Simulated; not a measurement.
# What r²SCAN and CCSD(T) cost for C3H3In

C3H3In (SMILES [In][C]1=CC1) has 7 atoms, and is taken here as neutral and with spin multiplicity 1. A run at the CCSD(T)/def2-TZVP level (161 basis functions) finished in 13 s, on 2 threads of an AMD EPYC 9B45 (Zen 5). Every run below took under a minute.

Neighbour distances: In–C 2.25 Å, C–C 1.31 to 1.60 Å, C–H 1.07 to 1.09 Å. Single points, computed with an electronic-structure code. Hardware for each run: 2 threads of an AMD EPYC 9B45 (Zen 5).
- r²SCAN-D4 (def2-SVP, 83 functions; no search from other starts; core potential): 0.50 s; energy −306.06584 hartree
- HF (STO-3G, 45 functions): 0.16 s; energy −5796.66391 hartree

No ratio is drawn from the two times, since the runs differ in settings.

Another geometry was used too. Neighbour distances: In–C 2.24 Å, C–C 1.31 to 1.55 Å, C–H 1.09 to 1.10 Å. Single point, run with an electronic-structure code. Settings: def2-TZVP (161 functions); core potential. CCSD(T) (7 frozen orbitals) took 13 s on 2 threads of an AMD EPYC 9B45 (Zen 5). Result: energy −305.28975 hartree, correlation energy −0.78197 hartree.

The CCSD(T)/def2-TZVP run was launched with `dft run input.yaml --threads 2 --pin off --max-ram 4350MiB --events-out events.jsonl --progress --plain --runs-dir runs`.

Each time is the wall time of a single run on a shared host, where other jobs can slow it. The times of the program are those of a development build of December 2026. Unless noted, its times include a search for a lower state from other starts. The results hold for the settings shown, and need not be converged.
